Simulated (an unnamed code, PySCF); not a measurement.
Timings for Si3H8O2: r²SCAN, CCSD(T) and more

Si3H8O2 (SMILES O[Si](O)([SiH3])[SiH3]) has 13 atoms, and is taken here as neutral and with spin multiplicity 1. A run at the CCSD(T)/def2-SVP level (122 basis functions) took 13 s in the unnamed code, on 2 threads of an Intel Xeon Platinum 8259CL (Cascade Lake).

Neighbour distances: Si–Si 2.35 Å, Si–O 1.67 Å, Si–H 1.50 Å, O–H 0.96 Å. Single points, computed with the unnamed code. Each run used 2 threads of an Intel Xeon Platinum 8259CL (Cascade Lake).

Method   Basis                       Energy (hartree)  Correlation energy (hartree)  Wall time  Notes
MP2      def2-TZVPP (300 functions)  −1022.23219       −0.85753                      12 s       17 frozen orbitals
CCSD(T)  def2-SVP (122 functions)    −1021.61671       −0.75622                      13 s       17 frozen orbitals

No cost ratio is given, since the runs differ in settings.

Another geometry was used too. Neighbour distances: Si–Si 2.35 to 2.36 Å, Si–O 1.66 to 1.67 Å, Si–H 1.49 to 1.50 Å, O–H 0.96 Å. NMR calculation with field gradients, computed with PySCF 2.14.0 (with in-house routines). Settings: pcSseg-1 (146 functions); density fitting; PBE0. Result: mean H shielding 28.42 ppm, HOMO–LUMO gap 6.81 eV.

Neighbour distances at the start: Si–Si 2.22 Å, Si–O 1.68 Å, Si–H 1.46 Å, O–H 1.01 Å. Geometry optimisation, run with the unnamed code. Settings: 6-31G (73 functions). r²SCAN took 2.9 min on 1 thread of an Arm Neoverse V1. Result: energy −1023.44636 hartree, dipole 2.69 D.

The CCSD(T)/def2-SVP run was launched with:
    dft run input.yaml --threads 2 --pin off --max-ram 5220MiB --events-out events.jsonl --progress --plain --runs-dir runs

Each time is the wall time of a single run on a host shared with other jobs, which makes it rough. The times of the unnamed code are those of a development build of December 2026. Unless noted, its times include a search for a lower state from other starts. Results belong to these settings; their convergence is not shown here.
